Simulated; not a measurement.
# CaSn2O5: results and run times by method

The system is a crystal of composition CaSn2O5. A run at the r²SCAN level (16 atoms, 8×8×4 k mesh) took 2.5 min, on 1 thread of an Intel Xeon at 2.7 GHz. Every run below took under five minutes.

Cell: 16 atoms, space group Cmcm, edges of 5.806, 5.806 and 10.853 Å, angles of 90°, 90° and 139.7°, 14.79 Å³ per atom. Single points, run with an electronic-structure code. Settings: an 8×8×4 k mesh; no spin polarisation. Hardware for each run: 1 thread of an Intel Xeon at 2.7 GHz.
- PBE (plane waves to 420 eV with PAW; started from an earlier run; also bands on a path): 3.0 min; gap 1.54 eV
- r²SCAN (plane waves to 500 eV with PAW; also forces and stress): 2.5 min; gap 2.03 eV, pressure −5.3 GPa, largest force 0.428 eV/Å

No cost ratio is given, since the runs differ in settings.

The r²SCAN run was launched with `dft run input.yaml --threads 1 --pin off --max-ram 2560MiB --backend cpu --events-out ev --progress --plain --runs-dir out`.

Times are wall-clock times, each measured once on a shared host, where other jobs can slow it. The program was a development build of December 2026, and later builds may differ in speed. Gaps are read on the k mesh, which can miss the band edges. Results belong to these settings; their convergence is not shown here.
